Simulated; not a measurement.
Timings for C6H7Na: PBE, CCSD(T) and more

C6H7Na has 14 atoms, and is taken here as neutral and with spin multiplicity 1. A run at the CCSD(T)/def2-SVP level (134 basis functions) took 38 s, on 4 threads of an Arm Neoverse N1, building on an earlier run. Every run below took under a minute.

Neighbour distances: Na–C 2.53 to 2.58 Å, C–C 1.43 to 1.51 Å, C–H 1.10 to 1.11 Å. Single points, computed with an electronic-structure code. Settings: no search from other starts; started from an earlier run. Hardware for each run: 4 threads of an Arm Neoverse N1.

Method     Basis                      Energy (hartree)  Correlation energy (hartree)  HOMO–LUMO gap (eV)  Dipole (D)  Wall time  Notes
LDA        def2-TZVP (260 functions)  −392.21781        –                             2.40                –           3.0 s
PBE-D4     def2-TZVP (260 functions)  −394.80997        –                             2.16                –           4.9 s
r²SCAN-D4  def2-TZVP (260 functions)  −395.06131        –                             2.91                6.74        12 s       also forces
BHLYP-D4   def2-TZVP (260 functions)  −395.07753        –                             4.71                –           8.0 s
PBE0-D4    def2-TZVP (260 functions)  −394.85161        –                             3.65                –           7.5 s
PBE-QIDH   def2-TZVP (260 functions)  −394.76402        –                             –                   –           14 s       7 frozen orbitals
MP2        def2-TZVP (260 functions)  −394.35414        −1.15128                      –                   –           7.5 s      7 frozen orbitals
RPA@PBE    def2-TZVP (260 functions)  −394.95896        −1.80924                      –                   –           15 s       7 frozen orbitals
CCSD(T)    def2-SVP (134 functions)   −393.80493        −0.90457                      –                   –           38 s       7 frozen orbitals

No ratio to PBE-D4/def2-TZVP is drawn for the higher levels, because of different settings or a start from an earlier run.

The CCSD(T)/def2-SVP run was launched with:
    dft run in.yaml --threads 4 --pin off --events-out ev --progress --plain --max-ram 8704MiB

Times are wall-clock times, each measured once on a host shared with other jobs, which makes it rough. The program was a development build of December 2026, and later builds may differ in speed. The results hold for the settings shown, and need not be converged.
